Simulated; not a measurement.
# GaSiNH3Se: results and run times by method

GaSiNH3Se has 7 atoms, and is taken here with a charge of +1 and with spin multiplicity 1. A run at the CCSD(T)/def2-SVP level (111 basis functions) took 6.3 s, on 2 threads of an Intel Xeon Gold 6455B (Sapphire Rapids). Every run below took under ten seconds.

Neighbour distances include: Si–Se 2.23 Å, Ga–N 2.12 Å, Si–N 1.67 Å, Se–H 1.49 Å. Single points, computed with an electronic-structure code. Hardware for each run: 2 threads of an Intel Xeon Gold 6455B (Sapphire Rapids).
- MP2 (def2-TZVPP, 211 functions; 24 frozen orbitals): 3.9 s; energy −4668.86818 hartree, correlation energy −0.77622 hartree
- CCSD(T) (def2-SVP, 111 functions; 24 frozen orbitals): 6.3 s; energy −4668.08808 hartree, correlation energy −0.71630 hartree

No cost ratio is given, since the runs differ in settings.

Another geometry was used too. Neighbour distances include: Si–Se 2.23 Å, Ga–N 2.22 Å, Si–N 1.66 Å, Se–H 1.45 Å. Single point, computed with an electronic-structure code. Settings: def2-SVP (111 functions); no search from other starts. r²SCAN-D4 took 1.5 s on 2 threads of an Intel Xeon Gold 6455B (Sapphire Rapids). Result: energy −4671.51506 hartree, HOMO–LUMO gap 4.05 eV.

The CCSD(T)/def2-SVP run was launched with `dft run input.yaml --threads 2 --pin off --max-ram 4350MiB --events-out events.jsonl --progress --plain --runs-dir runs`.

Times are wall-clock times, each measured once on a host shared with other jobs, which makes it rough. The program was a development build of December 2026, and later builds may differ in speed. Unless noted, its times include a search for a lower state from other starts. Results belong to these settings; their convergence is not shown here.
